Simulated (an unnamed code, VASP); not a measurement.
# The cost of calculations on MgCu2Br4

The system is a crystal of composition MgCu2Br4. A relaxation of cell and atoms at the r²SCAN+rVV10 level (7 atoms, 4×6×4 k mesh) finished in 3.1 min in the unnamed code, on 4 threads of an Arm Neoverse V1.

Starting cell: 7 atoms, space group P2/m, edges of 6.716, 3.766 and 6.755 Å, angles of 90°, 93.5° and 90°, 24.36 Å³ per atom. Relaxation of cell and atoms, run with the unnamed code. Further output: fields on a grid. Settings: plane waves to 500 eV with PAW; a 4×6×4 k mesh; no spin polarisation. r²SCAN+rVV10 took 3.1 min on 4 threads of an Arm Neoverse V1. Result: relaxed volume 23.67 Å³/atom, gap 1.43 eV.

The cell is the same as at the start above. Single point with forces and stress, run with VASP 6.6.1. Settings: plane waves to 600 eV with PAW (Br, Cu, Mg); a 4×6×4 k mesh; no spin polarisation; PBEsol with 1 MPI rank on an AMD EPYC (Zen 5). Result: gap 0.99 eV, pressure 0.0 GPa, largest force 0.024 eV/Å.

The r²SCAN+rVV10 run was launched with `dft run input.yaml --threads 4 --pin off --max-ram 4608MiB --backend cpu --events-out ev --progress --plain --runs-dir out`.

Each time is the wall time of a single run on a host shared with other jobs, which makes it rough. The unnamed code was a development build of December 2026, and later builds may differ in speed. Gaps are read on the k mesh, which can miss the band edges. The results hold for the settings shown, and need not be converged.
